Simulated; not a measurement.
# What PBEsol and HSE06 cost for Al3As3

The system is an interface cell of composition Al3As3. A run at the HSE06+SOC level (6 atoms, 4×4×2 k mesh) took 59 s, on one NVIDIA H100 GPU and 2 threads of an AMD EPYC 7R13 (Zen 3).

Cell: 6 atoms, edges of 4.002, 4.002 and 9.837 Å, angles of 90°, 90° and 120°. Single point with forces, populations and analysis of states, computed with an electronic-structure code. Settings: plane waves to 420 eV with fully relativistic PAW; a 4×4×2 k mesh; noncollinear spin. HSE06+SOC took 59 s on one NVIDIA H100 GPU and 2 threads of an AMD EPYC 7R13 (Zen 3). Result: gap 1.98 eV, largest force 0.007 eV/Å.

Another structure of this composition, at the start: 6 atoms, edges of 4.002, 4.002 and 9.846 Å, angles of 90°, 90° and 120°. Relaxation of the atoms and part of the cell, computed with an electronic-structure code. Further output: populations. Settings: plane waves to 420 eV with PAW; a 6×6×3 k mesh; no spin polarisation. PBEsol took 22 s on one NVIDIA H100 GPU and 2 threads of an AMD EPYC 7R13 (Zen 3). Result: gap 1.32 eV.

The HSE06+SOC run was launched with `dft run in.yaml --threads 2 --pin off --max-ram 30400MiB --runs-dir r --events-out ev --progress --plain --backend cuda --devices 0, --max-vram 18GiB`.

Each time is the wall time of a single run on a shared host, where other jobs can slow it. Other jobs may have used the GPU too. The program was a development build of December 2026, and later builds may differ in speed. With spin, its times can include a search for a lower state. Gaps lie between the cell's highest filled and lowest empty level on the k mesh. The results hold for the settings shown, and need not be converged.
